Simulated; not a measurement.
# C9H22OSn: results and run times by method

C9H22OSn has 33 atoms, and is taken here as neutral and with spin multiplicity 3, which need not be its ground state. A run at the PBE0-D4/def2-SVP level (276 basis functions) needed 10 s, on 4 threads of an AMD EPYC 9R45 (Zen 5). Every run below took under a minute.

Neighbour distances include: Sn–O 2.02 Å, Sn–C 2.16 to 2.18 Å, C–O 1.41 Å, C–C 1.52 to 1.53 Å. Single points, run with an electronic-structure code. Settings: def2-SVP (276 functions); unrestricted; no search from other starts; core potential. Hardware for each run: 4 threads of an AMD EPYC 9R45 (Zen 5).
- PBE-D4 (started from an earlier run): 4.5 s; energy −644.64930 hartree
- r²SCAN-D4 (started from an earlier run): 11 s; energy −645.02891 hartree
- PBE0-D4: 10 s; energy −644.71465 hartree

No ratio to PBE-D4 is drawn for r²SCAN-D4 or PBE0-D4, because of different settings or a start from an earlier run.

The PBE0-D4 run was launched with `dft run in.yaml --threads 4 --pin off --events-out ev --progress --plain --max-ram 6963MiB`.

Times are wall-clock times, each measured once on a host shared with other jobs, which makes it rough. The program was a development build of December 2026, and later builds may differ in speed. The results hold for the settings shown, and need not be converged.
